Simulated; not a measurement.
# Timings for C4H12MoS5: PBE and PBE0

C4H12MoS5 has 22 atoms, and is taken here as neutral and with spin multiplicity 1. A run at the PBE0-D4/def2-SVP level (237 basis functions) took 11 s, on 4 threads of an Arm Neoverse V2. Every run below took under a minute.

Neighbour distances: Mo–S 2.14 to 2.45 Å, C–S 1.83 to 1.84 Å, C–H 1.11 Å. Single points, run with an electronic-structure code. Settings: def2-SVP (237 functions); no search from other starts; core potential. Each run used 4 threads of an Arm Neoverse V2.
- PBE-D4 (started from an earlier run): 6.5 s; energy −2217.21582 hartree, HOMO–LUMO gap 1.01 eV
- PBE0-D4: 11 s; energy −2217.32548 hartree, HOMO–LUMO gap 2.55 eV

No cost ratio is given, since the runs differ in settings.

The PBE0-D4 run was launched with `dft run in.yaml --threads 4 --pin off --events-out ev --progress --plain --max-ram 6963MiB`.

Times are wall-clock times, each measured once on a host shared with other jobs, which makes it rough. The times of the program are those of a development build of December 2026. The results hold for the settings shown, and need not be converged.
